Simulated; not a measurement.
# Timings for WH4O5: PBE, CCSD(T) and more

WH4O5 has 10 atoms, and is taken here as neutral and with spin multiplicity 1. A run at the CCSD(T)/def2-SVP level (122 basis functions) finished in 23 s, on 4 threads of an Arm Neoverse V2, building on an earlier run. Every run below took under a minute.

Neighbour distances: W–O 1.88 to 2.16 Å, O–O 1.45 to 1.49 Å, W–H 1.69 to 1.70 Å, O–H 0.97 Å. Single points, run with an electronic-structure code. Settings: no search from other starts; core potential; started from an earlier run. Each one ran with 4 threads of an Arm Neoverse V2.
- PBE-D4 (def2-TZVP, 219 functions; also forces): 2.4 s; energy −445.40197 hartree, HOMO–LUMO gap 3.06 eV, dipole 2.87 D
- r²SCAN-D4 (def2-TZVP, 219 functions): 3.9 s; energy −445.58375 hartree, HOMO–LUMO gap 3.47 eV
- B3LYP-D4 (def2-TZVP, 219 functions): 3.0 s; energy −445.73980 hartree, HOMO–LUMO gap 4.99 eV
- PBE0-D4 (def2-TZVP, 219 functions): 3.4 s; energy −445.29575 hartree, HOMO–LUMO gap 5.46 eV
- ωB97X-V (def2-TZVP, 219 functions): 8.0 s; energy −445.52763 hartree, HOMO–LUMO gap 10.06 eV
- CCSD(T) (def2-SVP, 122 functions; 5 frozen orbitals): 23 s; energy −443.89188 hartree, correlation energy −1.38819 hartree

No ratio to PBE-D4/def2-TZVP is drawn for the higher levels, since the runs differ in settings.

The CCSD(T)/def2-SVP run was launched with `dft run in.yaml --threads 4 --pin off --events-out ev --progress --plain --max-ram 4787MiB`.

Times are wall-clock times, each measured once on a shared host, where other jobs can slow it. The times of the program are those of a development build of December 2026. The results hold for the settings shown, and need not be converged.
